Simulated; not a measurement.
# Timings for SiSbH2F: HF and r²SCAN

SiSbH2F has 5 atoms, and is taken here as neutral and with spin multiplicity 1. A run at the r²SCAN-D4/def2-SVP level (68 basis functions) took 1.7 s, on 1 thread of an Intel Xeon Platinum 8259CL (Cascade Lake). Every run below took under ten seconds.

Neighbour distances: Si–Sb 2.54 Å, Si–F 1.68 Å. No bond of normal length joins SiSbF, H and H, which come within 0.78 Å. Single points, computed with an electronic-structure code. Hardware for each run: 1 thread of an Intel Xeon Platinum 8259CL (Cascade Lake).

| Method | Basis | Energy (hartree) | HOMO–LUMO gap (eV) | Wall time | Notes |
| --- | --- | --- | --- | --- | --- |
| r²SCAN-D4 | def2-SVP (68 functions) | −630.56938 | 0.18 | 1.7 s | no search from other starts; core potential |
| HF | STO-3G (43 functions) | −6636.03779 | – | 1.2 s |  |

No ratio is drawn from the two times, since the runs differ in settings.

The r²SCAN-D4/def2-SVP run was launched with `dft run input.yaml --threads 1 --pin off --max-ram 2610MiB --events-out events.jsonl --progress --plain --runs-dir runs`.

Each time is the wall time of a single run on a host shared with other jobs, which makes it rough. The times of the program are those of a development build of December 2026. Unless noted, its times include a search for a lower state from other starts. The results hold for the settings shown, and need not be converged.
